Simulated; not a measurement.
# C2H5AlFNO: results and run times by method

C2H5AlFNO has 11 atoms, and is taken here as neutral and with spin multiplicity 1. A run at the CCSD(T)/def2-TZVPP level (267 basis functions) finished in 3.8 min, on 4 threads of an Arm Neoverse V1. Every run below took under five minutes.

Neighbour distances include: Al–F 1.64 Å, Al–O 1.72 Å, Al–N 1.75 Å, Al–C 2.21 Å. Single points, run with an electronic-structure code. Each run used 4 threads of an Arm Neoverse V1.

| Method | Basis | Energy (hartree) | Correlation energy (hartree) | HOMO–LUMO gap (eV) | Dipole (D) | Wall time | Notes |
| --- | --- | --- | --- | --- | --- | --- | --- |
| PBE-D4 | def2-TZVPP (267 functions) | −551.25076 | – | 3.71 | 2.01 | 2.8 s | also forces |
| r²SCAN-D4 | def2-TZVPP (267 functions) | −551.54709 | – | 4.39 | 2.00 | 5.5 s | also forces |
| B3LYP-D4 | def2-TZVPP (267 functions) | −551.76321 | – | 5.36 | 2.06 | 4.9 s | also forces |
| PBE0-D4 | def2-TZVPP (267 functions) | −551.28306 | – | 5.87 | – | 3.2 s |  |
| ωB97X-V | def2-TZVPP (267 functions) | −551.58636 | – | 10.23 | – | 8.5 s |  |
| B2PLYP | def2-TZVPP (267 functions) | −551.39885 | – | – | – | 6.0 s | 10 frozen orbitals |
| MP2 | def2-QZVPP (505 functions) | −550.78024 | −1.18824 | – | – | 24 s | 10 frozen orbitals |
| CCSD(T) | def2-TZVPP (267 functions) | −550.73793 | −1.16805 | – | – | 3.8 min | 10 frozen orbitals |

On like hardware and at like settings, r²SCAN-D4/def2-TZVPP took about 2.0 times as long as PBE-D4/def2-TZVPP, and B3LYP-D4/def2-TZVPP about 1.7 times. No ratio to PBE-D4/def2-TZVPP is drawn for the other higher levels, since the runs differ in settings.

The CCSD(T)/def2-TZVPP run was launched with `dft run in.yaml --threads 4 --pin off --events-out ev --progress --plain --max-ram 10444MiB`.

Times are wall-clock times, each measured once on a host shared with other jobs, which makes it rough. The program was a development build of December 2026, and later builds may differ in speed. Unless noted, its times include a search for a lower state from other starts. The results hold for the settings shown, and need not be converged.
